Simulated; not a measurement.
# CAlClFNO at 8 levels of theory: results, times and hardware

CAlClFNO has 6 atoms, and is taken here with a charge of −1 and with spin multiplicity 2. A run at the CCSD(T)/def2-SVP level (92 basis functions) needed 38 s, on 1 thread of an Arm Neoverse V1. Every run below took under a minute.

Neighbour distances include: Al–Cl 2.20 Å, Al–F 1.70 Å, Al–N 1.87 Å, C–O 1.19 Å. Single points, computed with an electronic-structure code. Settings: def2-SVP (92 functions); unrestricted. Each one ran with 1 thread of an Arm Neoverse V1.

| Method | Energy (hartree) | Correlation energy (hartree) | Wall time | Notes |
| --- | --- | --- | --- | --- |
| PBE | −969.77298 | – | 4.2 s |  |
| r²SCAN | −970.19880 | – | 9.9 s |  |
| HF | −967.85288 | – | 1.7 s |  |
| B3LYP | −970.40314 | – | 6.0 s |  |
| PBE0-D4 | −969.83524 | – | 5.7 s |  |
| ωB97M-V | −970.26594 | – | 24 s |  |
| MP2 | −968.67541 | −0.82253 | 2.0 s | 14 frozen orbitals |
| CCSD(T) | −968.71482 | −0.86194 | 38 s | 14 frozen orbitals |

No ratio to PBE is drawn for the higher levels, because of different settings or searches for a lower state. MP2 gives 95 % of the correlation energy of CCSD(T).

The CCSD(T) run was launched with `dft run input.yaml --threads 1 --pin off --max-ram 3480MiB --events-out events.jsonl --progress --plain --runs-dir runs`.

Each time is the wall time of a single run on a host shared with other jobs, which makes it rough. The times of the program are those of a development build of December 2026. Unless noted, its times include a search for a lower state from other starts. Results belong to these settings; their convergence is not shown here.
